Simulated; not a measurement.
# The cost of calculations on C12H28O3Sn

C12H28O3Sn has 44 atoms, and is taken here with a charge of −1 and with spin multiplicity 2. A run at the PBE0-D4/def2-TZVP level (683 basis functions) took 5.5 s, on one NVIDIA H100 GPU and 2 threads of an AMD EPYC 7R13 (Zen 3). Every run below took under ten seconds.

Neighbour distances include: Sn–O 2.02 Å, C–O 1.44 Å, C–C 1.53 to 1.54 Å, Sn–H 1.73 Å. Single points, run with an electronic-structure code. Settings: def2-TZVP (683 functions); unrestricted; no search from other starts; density fitting; core potential. Hardware for each run: one NVIDIA H100 GPU and 2 threads of an AMD EPYC 7R13 (Zen 3).
- PBE-D4 (started from an earlier run): 4.5 s; energy −913.55188 hartree
- PBE0-D4: 5.5 s; energy −913.62670 hartree
- r²SCANh-D4 (started from an earlier run): 6.5 s; energy −914.06408 hartree

No ratio to PBE-D4 is drawn for PBE0-D4 or r²SCANh-D4, because of different settings or a start from an earlier run. The highest filled level lies above zero in at least one run, where the extra charge is then held only by the finite basis.

The PBE0-D4 run was launched with `dft run in.yaml --threads 2 --pin off --events-out ev --progress --plain --max-ram 22528MiB --backend cuda --devices 0, --max-vram 18GiB`.

Each time is the wall time of a single run on a shared host, where other jobs can slow it. Other jobs may have used the GPU too. The times of the program are those of a development build of December 2026. The results hold for the settings shown, and need not be converged.
